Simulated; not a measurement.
# The cost of calculations on BSiNH5

BSiNH5 has 8 atoms, and is taken here as neutral and with spin multiplicity 2. A run at the CCSD(T)/def2-TZVPP level (174 basis functions) took 73 s, on 2 threads of an Intel Xeon Platinum 8259CL (Cascade Lake).

Neighbour distances: Si–N 1.69 Å, B–Si 1.99 Å, N–H 1.01 Å, B–H 1.19 to 1.23 Å. Single points, computed with an electronic-structure code. Settings: def2-TZVPP (174 functions); unrestricted. Each one ran with 2 threads of an Intel Xeon Platinum 8259CL (Cascade Lake).

| Method | Energy (hartree) | Correlation energy (hartree) | Wall time | Notes |
| --- | --- | --- | --- | --- |
| PBE-D4 | −371.84006 | – | 2.8 s |  |
| r²SCAN-D4 | −372.02236 | – | 5.0 s |  |
| B3LYP-D4 | −372.13725 | – | 3.9 s |  |
| PBE0-D4 | −371.87591 | – | 3.7 s |  |
| ωB97M-V | −372.02800 | – | 10 s |  |
| CCSD(T) | −371.46426 | −0.49455 | 73 s | 7 frozen orbitals |

No ratio to PBE-D4 is drawn for the higher levels, because of different settings or searches for a lower state.

The CCSD(T) run was launched with `dft run in.yaml --threads 2 --pin off --events-out ev --progress --plain --max-ram 4352MiB`.

Each time is the wall time of a single run on a host shared with other jobs, which makes it rough. The program was a development build of December 2026, and later builds may differ in speed. Unless noted, its times include a search for a lower state from other starts. Results belong to these settings; their convergence is not shown here.
